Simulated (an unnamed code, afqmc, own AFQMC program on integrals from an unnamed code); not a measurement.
AlPH: results and run times by method

AlPH has 3 atoms, and is taken here as neutral and with spin multiplicity 4, which need not be its ground state. A run at the CCSD(T)/def2-QZVPP level (170 basis functions) needed 30 s in the unnamed code, on one NVIDIA H100 GPU and 2 threads of an AMD EPYC 7R13 (Zen 3).

Neighbour distances: Al–P 2.14 Å, Al–H 1.58 Å. The geometry need not be a minimum. Single points, run with the unnamed code.

Method          Basis                       Energy (hartree)  Correlation energy (hartree)  Wall time  Hardware                                            Notes
BLYP            cc-pVDZ (41 functions)      −584.21496        –                             8.5 s      1 thread, Intel Xeon at 2.5 GHz                     unrestricted
PBE             cc-pVDZ (41 functions)      −583.92128        –                             7.0 s      1 thread, Intel Xeon at 2.5 GHz                     unrestricted
r²SCAN          cc-pVDZ (41 functions)      −584.16579        –                             9.5 s      1 thread, Intel Xeon at 2.5 GHz                     unrestricted
HF              cc-pVDZ (41 functions)      −583.12062        –                             2.4 s      1 thread, Intel Xeon at 2.5 GHz                     unrestricted
B3LYP           cc-pVDZ (41 functions)      −584.25461        –                             8.5 s      1 thread, Intel Xeon at 2.5 GHz                     unrestricted
PBE0            cc-pVDZ (41 functions)      −583.97711        –                             7.5 s      1 thread, Intel Xeon at 2.5 GHz                     unrestricted
ωB97M-V         cc-pVDZ (41 functions)      −584.17191        –                             25 s       1 thread, Intel Xeon at 2.5 GHz                     unrestricted
B2PLYP          cc-pVDZ (41 functions)      −583.96216        –                             6.5 s      1 thread, Intel Xeon at 2.5 GHz                     10 frozen orbitals; unrestricted
MP2             cc-pVDZ (41 functions)      −583.24131        −0.12068                      9.0 s      1 thread, Intel Xeon at 2.5 GHz                     10 frozen orbitals; unrestricted; also forces
RPA@PBE         cc-pVDZ (41 functions)      −583.37181        −0.26624                      15 s       1 thread, Intel Xeon at 2.5 GHz                     10 frozen orbitals; unrestricted
SC-NEVPT2(7,6)  6-31G (28 functions)        −583.10166        –                             1.2 s      1 thread, Arm Neoverse V2                           frozen core; restricted open-shell
CCSD(T)         cc-pVDZ (41 functions)      −583.27908        −0.15846                      10 s       1 thread, Intel Xeon at 2.5 GHz                     10 frozen orbitals; unrestricted
CCSD(T)         def2-QZVPP (170 functions)  −583.35979        −0.21054                      30 s       1 × NVIDIA H100 + 2 threads, AMD EPYC 7R13 (Zen 3)  10 frozen orbitals; unrestricted
CCSDT           def2-mTZVP (47 functions)   −583.24938        −0.15517                      11 s       1 thread, Intel Xeon at 2.5 GHz                     10 frozen orbitals; restricted open-shell; no search from other starts; density fitting
CCSDT(Q)        cc-pVDZ (41 functions)      −583.28082        −0.16020                      25 s       1 thread, Intel Xeon at 2.5 GHz                     10 frozen orbitals; unrestricted
CCSDTQ          6-31G (28 functions)        −583.11992        −0.06871                      16 s       1 × NVIDIA H100 + 1 thread, AMD EPYC 7R13 (Zen 3)   10 frozen orbitals; unrestricted
full CI         6-31G (28 functions)        −583.11992        –                             7.0 s      1 × NVIDIA H100 + 1 thread, AMD EPYC 7R13 (Zen 3)   10 frozen orbitals; restricted open-shell

No ratio to PBE/cc-pVDZ is drawn for the higher levels, because of different hardware or settings or searches for a lower state. CCSDT(Q)/cc-pVDZ lies 1.74 millihartree below CCSD(T)/cc-pVDZ.

The geometry is the same as above. Single point, run with afqmc (an in-house AFQMC program). Settings: 6-31G (28 functions); unrestricted; 9 correlated electrons; integrals made beforehand; AFQMC/CISD (phaseless, with the CISD trial state; statistical error 0.03 millihartree) on one NVIDIA H100 GPU and 2 threads of an AMD EPYC 7R13 (Zen 3). Result: energy −583.11958 hartree.

The CCSD(T)/def2-QZVPP run was launched with:
    dft run in.yaml --threads 2 --pin off --events-out ev --progress --plain --max-ram 24576MiB --backend cuda --devices 0, --max-vram 18GiB

Each time is the wall time of a single run on a shared host, where other jobs can slow it. Other jobs may have used the GPU too. The unnamed code was a development build of December 2026, and later builds may differ in speed. Unless noted, its times include a search for a lower state from other starts. Results belong to these settings; their convergence is not shown here.
